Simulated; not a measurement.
# What HF and r²SCAN cost for GeSiNH5F2

GeSiNH5F2 has 10 atoms, and is taken here as neutral and with spin multiplicity 1. A run at the r²SCAN-D4/def2-SVP level (117 basis functions) needed 2.1 s, on 2 threads of an Intel Xeon Platinum 8259CL (Cascade Lake). Every run below took under ten seconds.

Neighbour distances: Ge–F 1.85 to 1.86 Å, Si–N 1.76 Å, Si–H 1.46 to 1.47 Å, N–H 1.01 Å. No bond of normal length joins GeF2 and SiNH5, which come within 2.41 Å. Single points, computed with an electronic-structure code. Each one ran with 2 threads of an Intel Xeon Platinum 8259CL (Cascade Lake).

| Method | Basis | Energy (hartree) | HOMO–LUMO gap (eV) | Wall time | Notes |
| --- | --- | --- | --- | --- | --- |
| r²SCAN-D4 | def2-SVP (117 functions) | −2623.34349 | 5.20 | 2.1 s | no search from other starts |
| HF | STO-3G (47 functions) | −2590.08393 | – | 0.42 s |  |

No ratio is drawn from the two times, since the runs differ in settings.

The r²SCAN-D4/def2-SVP run was launched with `dft run input.yaml --threads 2 --pin off --max-ram 4350MiB --events-out events.jsonl --progress --plain --runs-dir runs`.

Each time is the wall time of a single run on a shared host, where other jobs can slow it. The program was a development build of December 2026, and later builds may differ in speed. Unless noted, its times include a search for a lower state from other starts. Results belong to these settings; their convergence is not shown here.
